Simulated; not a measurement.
# Timings for Ga31SiAs32: r²SCAN and HSE06

The system is a supercell of composition Ga31SiAs32 with a charge of −1 per cell. A run at the HSE06 level (64 atoms, 1×1×1 shifted k mesh) took 41 s, on one NVIDIA GB200 GPU and 8 threads of an Arm Neoverse V2. Every run below took under a minute.

Cell: 64 atoms, edges of 11.320 Å, angles of 90°, 22.67 Å³ per atom. Single points with forces, populations and analysis of states, computed with an electronic-structure code. Settings: a 1×1×1 shifted k mesh; no spin polarisation; symmetry off. Hardware for each run: one NVIDIA GB200 GPU and 8 threads of an Arm Neoverse V2.
- r²SCAN (plane waves to 500 eV with PAW): 5.1 s; gap 0.47 eV, largest force 0.050 eV/Å
- HSE06 (plane waves to 420 eV with PAW): 41 s; largest force 0.075 eV/Å

No ratio is drawn from the two times, since the runs differ in settings. At one k point in this cell, the results of HSE06 may be off.

The HSE06 run was launched with `dft run in.yaml --threads 8 --pin off --max-ram 118750MiB --runs-dir r --events-out ev --progress --plain --backend cuda --devices 0, --max-vram 170GiB`.

Each time is the wall time of a single run on a shared host, where other jobs can slow it. Other jobs may have used the GPU too. The program was a development build of December 2026, and later builds may differ in speed. Gaps lie between the cell's highest filled and lowest empty level on the k mesh. The results hold for the settings shown, and need not be converged.
